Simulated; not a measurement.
How long does r²SCAN take for C5H8BBr?

C5H8BBr (SMILES C=CC=C(C)BBr) has 15 atoms, and is taken here as neutral and with spin multiplicity 1. A run at the r²SCAN-D4/def2-SVP level (156 basis functions) needed 1.8 s, on 4 threads of an Arm Neoverse V2. Every run below took under ten seconds.

Neighbour distances include: B–Br 1.87 Å, C–C 1.33 to 1.51 Å, B–C 1.54 Å, C–H 1.08 to 1.09 Å. Single points, computed with an electronic-structure code. Each run used 4 threads of an Arm Neoverse V2.

Method     Basis                     Energy (hartree)  Wall time  Notes
r²SCAN-D4  def2-SVP (156 functions)  −2793.73051       1.8 s      no search from other starts
HF         STO-3G (56 functions)     −2760.69645       0.20 s

No cost ratio is given, since the runs differ in settings.

The r²SCAN-D4/def2-SVP run was launched with:
    dft run input.yaml --threads 4 --pin off --max-ram 7830MiB --events-out events.jsonl --progress --plain --runs-dir runs

Each time is the wall time of a single run on a shared host, where other jobs can slow it. The times of the program are those of a development build of December 2026. Unless noted, its times include a search for a lower state from other starts. Results belong to these settings; their convergence is not shown here.
